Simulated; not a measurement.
# The cost of calculations on Sr6

Sr6 has 6 atoms, and is taken here with a charge of −1 and with spin multiplicity 2. A run at the PBE0/def2-TZVPD level (198 basis functions) needed 37 s, on 4 threads of an Intel Xeon Platinum 8259CL (Cascade Lake), building on an earlier run.

Neighbour distances: Sr–Sr 4.01 to 4.41 Å. Single points, run with an electronic-structure code. Settings: def2-TZVPD (198 functions); unrestricted; no search from other starts; core potential; started from an earlier run. Hardware for each run: 4 threads of an Intel Xeon Platinum 8259CL (Cascade Lake).
- PBE: 25 s; energy −184.27260 hartree
- r²SCAN: 80 s; energy −184.31674 hartree
- PBE0: 37 s; energy −184.22314 hartree

No ratio to PBE is drawn for r²SCAN or PBE0, because of a start from an earlier run. The highest filled level lies above zero in at least one run, where the extra charge is then held only by the finite basis. ⟨S²⟩ of the unrestricted determinant reaches 1.46, against 0.75 for a pure spin state.

The PBE0 run was launched with `dft run in.yaml --threads 4 --pin off --events-out ev --progress --plain --max-ram 3916MiB`.

Times are wall-clock times, each measured once on a host shared with other jobs, which makes it rough. The times of the program are those of a development build of December 2026. Results belong to these settings; their convergence is not shown here.
